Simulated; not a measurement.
# How long does r²SCAN take for GeH5O2Cl?

GeH5O2Cl has 9 atoms, and is taken here as neutral and with spin multiplicity 1. A geometry optimisation at the r²SCAN-D4/def2-SVP level (103 basis functions) took 91 s, on 4 threads of an Arm Neoverse V1.

Neighbour distances at the start include: Ge–Cl 2.21 Å, Ge–O 1.76 to 1.77 Å, Ge–H 1.52 Å, O–H 0.97 Å. No bond of normal length joins GeH3O2Cl and H2, which come within 2.58 Å. Geometry optimisation, run with an electronic-structure code. Settings: def2-SVP (103 functions). r²SCAN-D4 took 91 s on 4 threads of an Arm Neoverse V1. Result: energy −2690.08544 hartree, dipole 1.40 D.

Neighbour distances at the start include: Ge–Cl 2.20 Å, Ge–O 1.79 Å, Ge–H 1.54 Å, O–H 0.98 Å. No bond of normal length joins GeH3O2Cl and H2, which come within 1.86 Å. Geometry optimisation, computed with an electronic-structure code. Settings: def2-SVP (103 functions). PBE-D4 took 34 s on 2 threads of an Intel Xeon Platinum 8259CL (Cascade Lake). Result: energy −2689.52483 hartree, dipole 1.83 D.

The r²SCAN-D4 run was launched with `dft run input.yaml --threads 4 --pin off --max-ram 5120MiB --backend cpu --events-out ev --progress --plain --runs-dir out`.

Each time is the wall time of a single run on a shared host, where other jobs can slow it. The program was a development build of December 2026, and later builds may differ in speed. Unless noted, its times include a search for a lower state from other starts. Results belong to these settings; their convergence is not shown here.
